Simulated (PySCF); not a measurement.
# The cost of calculations on C5H10N2Si

C5H10N2Si (SMILES N#CC1CCN([SiH3])C1) has 18 atoms, and is taken here as neutral and with spin multiplicity 1. An NMR calculation at the PBE0/pcSseg-1 level (193 basis functions) took 36 s in PySCF, on 1 thread of an Arm Neoverse V2. Every run below took under a minute.

Neighbour distances include: Si–N 1.71 Å, C–N 1.14 to 1.44 Å, C–C 1.44 to 1.55 Å, Si–H 1.46 to 1.47 Å. NMR calculations, computed with PySCF 2.14.0 (with in-house routines). Settings: density fitting. Hardware for each run: 1 thread of an Arm Neoverse V2.
- KT2 (6-31++G**, 208 functions): 47 s; mean C shielding 141.2 ppm, mean H shielding 28.21 ppm, HOMO–LUMO gap 4.55 eV
- B3LYP (pcSseg-0, 96 functions): 9.6 s; mean C shielding 126.6 ppm, mean H shielding 30.04 ppm, HOMO–LUMO gap 6.79 eV
- BHandHLYP (IGLO-II, 249 functions): 27 s; mean C shielding 129.4 ppm, mean H shielding 28.96 ppm, HOMO–LUMO gap 9.16 eV
- PBE0 (pcSseg-1, 193 functions; also field gradients and fields on a grid): 36 s; mean C shielding 126.2 ppm, mean H shielding 28.34 ppm, HOMO–LUMO gap 7.10 eV

No ratio to KT2/6-31++G** is drawn for B3LYP/pcSseg-0, BHandHLYP/IGLO-II or PBE0/pcSseg-1, since the runs differ in settings.

Times are wall-clock times, each measured once on a host shared with other jobs, which makes it rough. The results hold for the settings shown, and need not be converged.
